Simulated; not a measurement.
# RuH2: results and run times by method

RuH2 has 3 atoms, and is taken here as neutral and with spin multiplicity 1. A run at the CCSDTQ/def2-SVP level (41 basis functions) finished in 13 s, on one NVIDIA H100 GPU and 2 threads of an AMD EPYC 7R13 (Zen 3). Every run below took under a minute.

Neighbour distances: Ru–H 1.55 Å. Single points, computed with an electronic-structure code. Settings: core potential.

| Method | Basis | Energy (hartree) | Correlation energy (hartree) | Dipole (D) | Wall time | Hardware | Notes |
| --- | --- | --- | --- | --- | --- | --- | --- |
| PBE | def2-TZVPP (84 functions) | −96.01877 | – | – | 30 s | 1 thread, AMD EPYC 7R13 (Zen 3) | unrestricted |
| r²SCAN | def2-TZVPP (84 functions) | −96.03477 | – | 2.51 | 47 s | 1 thread, AMD EPYC 7R13 (Zen 3) | unrestricted; also forces |
| HF | def2-TZVPP (84 functions) | −95.19099 | – | – | 6.0 s | 1 thread, AMD EPYC 7R13 (Zen 3) | unrestricted |
| B3LYP | def2-TZVPP (84 functions) | −96.03765 | – | – | 14 s | 1 thread, AMD EPYC 7R13 (Zen 3) | unrestricted |
| HSE06 | def2-TZVPP (84 functions) | −95.97960 | – | – | 20 s | 1 thread, AMD EPYC 7R13 (Zen 3) | unrestricted |
| PBE0 | def2-TZVPP (84 functions) | −95.98061 | – | 2.69 | 12 s | 1 thread, AMD EPYC 7R13 (Zen 3) | unrestricted; also forces |
| B2PLYP | def2-TZVPP (84 functions) | −95.80370 | – | – | 20 s | 1 thread, AMD EPYC 7R13 (Zen 3) | 4 frozen orbitals; unrestricted |
| RPA@PBE | def2-TZVPP (84 functions) | −95.63105 | −0.47213 | – | 34 s | 1 thread, AMD EPYC 7R13 (Zen 3) | 4 frozen orbitals; unrestricted |
| CCSD(T) | def2-TZVPP (84 functions) | −95.47797 | −0.31765 | – | 14 s | 1 thread, AMD EPYC 7R13 (Zen 3) | 4 frozen orbitals; also forces |
| CCSDT(Q) | def2-TZVPP (84 functions) | −95.48030 | −0.31998 | – | 31 s | 1 × NVIDIA H100 + 2 threads, AMD EPYC 7R13 (Zen 3) | 4 frozen orbitals |
| CCSDTQ | def2-SVP (41 functions) | −95.37472 | −0.24143 | – | 13 s | 1 × NVIDIA H100 + 2 threads, AMD EPYC 7R13 (Zen 3) | 4 frozen orbitals |

No ratio to PBE/def2-TZVPP is drawn for the higher levels, because of different hardware or settings or searches for a lower state. ⟨S²⟩ of the unrestricted determinant reaches 1.00, against 0.00 for a pure spin state. CCSDT(Q)/def2-TZVPP lies 2.33 millihartree below CCSD(T)/def2-TZVPP. The T1 diagnostic reaches 0.049, so coupled cluster is less dependable here than usual.

The CCSDTQ/def2-SVP run was launched with `dft run in.yaml --threads 2 --pin off --events-out ev --progress --plain --max-ram 23808MiB --backend cuda --devices 0, --max-vram 18GiB`.

Times are wall-clock times, each measured once on a host shared with other jobs, which makes it rough. Other jobs may have used the GPU too. The times of the program are those of a development build of December 2026. Unless noted, its times include a search for a lower state from other starts. The results hold for the settings shown, and need not be converged.
